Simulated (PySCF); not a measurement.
C8H11N: results and run times by method

C8H11N (SMILES C#CC1CCC(=N)CC1) has 20 atoms, and is taken here as neutral and with spin multiplicity 1. An NMR calculation at the PBE0/pcSseg-1 level (208 basis functions) took 32 s in PySCF, on 1 thread of an Arm Neoverse V2. Every run below took under five minutes.

Neighbour distances: C–N 1.27 Å, C–C 1.21 to 1.54 Å, N–H 1.03 Å, C–H 1.07 to 1.10 Å. TDDFT calculation with polarisability, computed with PySCF 2.14.0 (with in-house routines). Settings: def2-SVPD (268 functions); density fitting; continuum solvent, methanol. ωB97X-D (6 singlets) took 60 s on 1 thread of an Arm Neoverse V2. Result: lowest singlet excitation 5.62 eV, HOMO–LUMO gap 11.12 eV.

The geometry is the same as above. NMR calculation, computed with PySCF 2.14.0 (with in-house routines). Settings: pcSseg-1 (208 functions); density fitting; continuum solvent, methanol. PBE0 took 32 s on 1 thread of an Arm Neoverse V2. Result: mean C shielding 118.0 ppm, mean H shielding 28.43 ppm, HOMO–LUMO gap 7.52 eV.

Times are wall-clock times, each measured once on a shared host, where other jobs can slow it. Results belong to these settings; their convergence is not shown here.
